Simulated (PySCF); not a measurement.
# The cost of calculations on HgN3H10

HgN3H10 has 14 atoms, and is taken here with a charge of +1 and with spin multiplicity 1. A run at the B3LYP level (124 basis functions) took 8.0 s in PySCF, on 2 threads of an Arm Neoverse V1, building on an earlier run. Every run below took under ten seconds.

Neighbour distances: Hg–N 2.50 to 2.51 Å, Hg–H 1.64 Å, N–H 1.03 Å. Single points with forces, computed with PySCF 2.14.0. Settings: Hg def2-SVP with ECP60, H def2-SVP, N def2-SVP (124 functions); density fitting; started from an earlier run. Each run used 2 threads of an Arm Neoverse V1.

| Method | Energy (hartree) | HOMO–LUMO gap (eV) | Wall time |
| --- | --- | --- | --- |
| PBE | −323.24395 | 5.40 | 8.3 s |
| revPBE | −323.45434 | 5.43 | 8.2 s |
| B3LYP | −323.48709 | 7.00 | 8.0 s |
| PBE0 | −323.22470 | 7.50 | 8.0 s |

No ratio to PBE is drawn for B3LYP or PBE0, because of a start from an earlier run.

The B3LYP run was launched with `OMP_NUM_THREADS=2 python run.py`.

Each time is the wall time of a single run on a host shared with other jobs, which makes it rough. The results hold for the settings shown, and need not be converged.
